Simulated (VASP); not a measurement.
# Na3ZnCPO7: results and run times by method

The system is a periodic cell of composition Na3ZnCPO7. A run at the r²SCAN level (26 atoms, 4×3×3 k mesh) finished in 8.6 min in VASP, on one NVIDIA H100 GPU and 1 MPI rank on an AMD EPYC 7R13 (Zen 3).

Cell: 26 atoms, space group P2_1, edges of 5.312, 6.602 and 8.995 Å, angles of 90°, 90.9° and 90°, 12.13 Å³ per atom. Single points with forces, stress and field gradients, run with VASP 6.6.1. Settings: a 4×3×3 k mesh; no spin polarisation. Hardware for each run: one NVIDIA H100 GPU and 1 MPI rank on an AMD EPYC 7R13 (Zen 3).
- PBE (plane waves to 520 eV with PAW (C, Na_pv, O, P, Zn)): 91 s; gap 3.82 eV, pressure 0.0 GPa, largest force 0.267 eV/Å
- r²SCAN (plane waves to 580 eV with PAW (C, Na_pv, O, P, Zn)): 8.6 min; gap 4.44 eV, pressure −5.0 GPa, largest force 0.646 eV/Å

No ratio is drawn from the two times, since the runs differ in settings. The time of r²SCAN includes a first step with PBE, which took 3.3 min. A busy host probably lengthened the run of r²SCAN.

Each step of the r²SCAN run was launched with `mpirun -np 1 vasp_std > vasp.out`.

Times are wall-clock times, each measured once on a shared host, where other jobs can slow it. Other jobs may have used the GPU too. Gaps are read on the k mesh, which can miss the band edges. The results hold for the settings shown, and need not be converged.
